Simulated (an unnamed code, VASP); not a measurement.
# LaRhIn: results and run times by method

The system is a crystal of composition LaRhIn. A run at the r²SCAN+U level (9 atoms, 5×5×9 k mesh) needed 10 min in VASP, with 4 MPI ranks on an Intel Xeon 6975P-C (Granite Rapids).

Starting cell: 9 atoms, space group P-62m, edges of 7.562, 7.562 and 3.911 Å, angles of 90°, 90° and 60°, 21.52 Å³ per atom. Relaxation of the atoms, computed with the unnamed code. Further output: DOS, Bader charges, populations and fields on a grid. Settings: plane waves to 420 eV with PAW; a 5×5×9 k mesh; no spin polarisation; started from an earlier run; PBE. Result: no gap.

Another cell: 9 atoms, space group P-62m, edges of 7.594, 7.594 and 3.945 Å, angles of 90°, 90° and 120°, 21.89 Å³ per atom. Single point with forces, stress and fields on a grid, computed with VASP 6.6.1. Settings: plane waves to 550 eV with PAW (In_d, La, Rh_pv); a 5×5×9 k mesh; no spin polarisation. r²SCAN+U (U = 6.05 eV on La) took 10 min with 4 MPI ranks on an Intel Xeon 6975P-C (Granite Rapids). Result: no gap, pressure 8.0 GPa, largest force 0.060 eV/Å.

The time of r²SCAN+U includes a first step with PBE, which took 3.4 min. A busy host probably lengthened the run of r²SCAN+U.

Each step of the r²SCAN+U run was launched with `mpirun -np 4 vasp_std > vasp.out`.

Times are wall-clock times, each measured once on a shared host, where other jobs can slow it. The unnamed code was a development build of December 2026. Results belong to these settings; their convergence is not shown here.
